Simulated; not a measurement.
# C5H4BFO: results and run times by method

C5H4BFO (SMILES O=CC1=CB(F)C=C1) has 12 atoms, and is taken here as neutral and with spin multiplicity 1. A run at the CCSD(T)/def2-SVP level (132 basis functions) finished in 18 s, on 2 threads of an Intel Xeon 6975P-C (Granite Rapids). Every run below took under a minute.

Neighbour distances include: C–O 1.21 Å, B–F 1.32 Å, C–C 1.34 to 1.51 Å, B–C 1.57 to 1.59 Å. Single points, computed with an electronic-structure code. Each run used 2 threads of an Intel Xeon 6975P-C (Granite Rapids).
- MP2 (def2-TZVPP, 304 functions; 8 frozen orbitals): 10 s; energy −392.15656 hartree, correlation energy −1.33001 hartree
- CCSD(T) (def2-SVP, 132 functions; 8 frozen orbitals): 18 s; energy −391.52821 hartree, correlation energy −1.15574 hartree

No ratio is drawn from the two times, since the runs differ in settings.

Another geometry was used too. Neighbour distances include: C–O 1.21 Å, B–F 1.31 Å, C–C 1.34 to 1.49 Å, B–C 1.57 to 1.59 Å. Single point, run with an electronic-structure code. Settings: def2-SVP (132 functions); no search from other starts. r²SCAN-D4 took 1.7 s on 2 threads of an Intel Xeon 6975P-C (Granite Rapids). Result: energy −392.35563 hartree, HOMO–LUMO gap 2.18 eV.

The CCSD(T)/def2-SVP run was launched with `dft run input.yaml --threads 2 --pin off --max-ram 5220MiB --events-out events.jsonl --progress --plain --runs-dir runs`.

Times are wall-clock times, each measured once on a shared host, where other jobs can slow it. The program was a development build of December 2026, and later builds may differ in speed. Unless noted, its times include a search for a lower state from other starts. Results belong to these settings; their convergence is not shown here.
